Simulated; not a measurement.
# Timings for BGeH4: PBE and PBE0

BGeH4 has 6 atoms, and is taken here as neutral and with spin multiplicity 2. A geometry optimisation at the PBE0-D4/def2-TZVP level (103 basis functions) took 27 s, on 2 threads of an Intel Xeon at 2.5 GHz.

Neighbour distances at the start: B–Ge 2.04 Å, Ge–H 1.60 Å, B–H 1.21 to 1.32 Å. Geometry optimisation, computed with an electronic-structure code. Settings: def2-TZVP (103 functions); unrestricted. PBE0-D4 took 27 s on 2 threads of an Intel Xeon at 2.5 GHz. Result: energy −2103.88453 hartree, dipole 1.50 D.

Neighbour distances at the start: B–Ge 2.03 Å, Ge–H 1.51 Å, B–H 1.15 Å. Geometry optimisation, run with an electronic-structure code. Settings: def2-SVP (66 functions); unrestricted. PBE-D4 took 10 s on 2 threads of an Arm Neoverse V2. Result: energy −2103.53072 hartree, dipole 1.43 D.

The PBE0-D4/def2-TZVP run was launched with `dft run in.yaml --threads 2 --pin off --events-out ev --progress --plain --max-ram 4352MiB`.

Times are wall-clock times, each measured once on a shared host, where other jobs can slow it. The times of the program are those of a development build of December 2026. Unless noted, its times include a search for a lower state from other starts. The results hold for the settings shown, and need not be converged.
